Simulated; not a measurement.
# The cost of calculations on C2H4CuN

C2H4CuN has 8 atoms, and is taken here with a charge of −1 and with spin multiplicity 2. A run at the B2PLYP/def2-SVPD level (126 basis functions) finished in 9.5 s, on 4 threads of an Arm Neoverse V2.

Neighbour distances include: Cu–N 1.89 Å, C–N 1.16 Å, C–C 1.45 Å, Cu–H 1.50 Å. Single points, computed with an electronic-structure code. Settings: unrestricted; no search from other starts. Hardware for each run: 4 threads of an Arm Neoverse V2.

| Method | Basis | Energy (hartree) | Wall time | Notes |
| --- | --- | --- | --- | --- |
| PBE-D4 | def2-TZVPD (195 functions) | −1773.52461 | 7.5 s | started from an earlier run |
| r²SCAN-D4 | def2-TZVPD (195 functions) | −1773.83425 | 15 s | started from an earlier run |
| PBE0-D4 | def2-TZVPD (195 functions) | −1773.51609 | 9.0 s | started from an earlier run |
| B2PLYP | def2-SVPD (126 functions) | −1773.08359 | 9.5 s | 8 frozen orbitals; also forces |

No ratio to PBE-D4/def2-TZVPD is drawn for r²SCAN-D4/def2-TZVPD, PBE0-D4/def2-TZVPD or B2PLYP/def2-SVPD, because of different settings or a start from an earlier run. The highest filled level lies above zero in at least one run, where the extra charge is then held only by the finite basis.

The B2PLYP/def2-SVPD run was launched with `dft run in.yaml --threads 4 --pin off --events-out ev --progress --plain --max-ram 3916MiB`.

Times are wall-clock times, each measured once on a host shared with other jobs, which makes it rough. The times of the program are those of a development build of December 2026. The results hold for the settings shown, and need not be converged.
